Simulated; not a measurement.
# Na32AlBr32 at 2 levels of theory: results, times and hardware

The system is a supercell of composition Na32AlBr32. A run at the HSE06 level (65 atoms, 1×1×1 shifted k mesh) finished in 62 s, on one NVIDIA GB300 GPU and 8 threads of an Arm Neoverse V2. Every run below took under five minutes.

Cell: 65 atoms, edges of 11.854 Å, angles of 90°, 25.63 Å³ per atom. Single point with forces, populations and analysis of states, computed with an electronic-structure code. Settings: plane waves to 420 eV with PAW; a 1×1×1 shifted k mesh; spin-polarised; symmetry off. HSE06 took 62 s on one NVIDIA GB300 GPU and 8 threads of an Arm Neoverse V2. Result: largest force 0.062 eV/Å.

At one k point in this cell, the results of HSE06 may be off.

Starting cell: 65 atoms, edges of 11.854 Å, angles of 90°, 25.63 Å³ per atom. Its atoms' positions may differ from those above. Relaxation of the atoms, computed with an electronic-structure code. Further output: populations. Settings: plane waves to 420 eV with PAW; a 1×1×1 shifted k mesh; spin-polarised; symmetry off. PBEsol took 22 s on one NVIDIA GB300 GPU and 8 threads of an Arm Neoverse V2. Result: gap 0.79 eV, net moment 1.00 μB.

The HSE06 run was launched with `dft run in.yaml --threads 8 --pin off --max-ram 118750MiB --runs-dir r --events-out ev --progress --plain --backend cuda --devices 0,`.

Times are wall-clock times, each measured once on a host shared with other jobs, which makes it rough. Other jobs may have used the GPU too. The times of the program are those of a development build of December 2026. With spin, its times can include a search for a lower state. Gaps lie between the cell's highest filled and lowest empty level on the k mesh. Results belong to these settings; their convergence is not shown here.
